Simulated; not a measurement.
# How long does r²SCAN take for LiYb3?

The system is a crystal of composition LiYb3. A run at the r²SCAN level (4 atoms, 10×10×10 k mesh) took 2.8 min, on 1 thread of an Arm Neoverse V1. Every run below took under five minutes.

Cell: 4 atoms, space group Pm-3m, edges of 5.089 Å, angles of 90°, 32.94 Å³ per atom. Single points with forces and stress, computed with an electronic-structure code. Settings: no spin polarisation. Each one ran with 1 thread of an Arm Neoverse V1.
- PBE (plane waves to 420 eV with PAW; 4×4×4 mesh): 4.8 s; no gap, pressure 0.0 GPa
- r²SCAN (plane waves to 500 eV with PAW; 10×10×10 mesh; also bands on a path, DOS, Bader charges, populations and fields on a grid): 2.8 min; no gap, pressure −0.3 GPa

No ratio is drawn from the two times, since the runs differ in settings.

The r²SCAN run was launched with `dft run input.yaml --threads 1 --pin off --max-ram 3072MiB --backend cpu --events-out ev --progress --plain --runs-dir out`.

Each time is the wall time of a single run on a shared host, where other jobs can slow it. The program was a development build of December 2026, and later builds may differ in speed. Results belong to these settings; their convergence is not shown here.
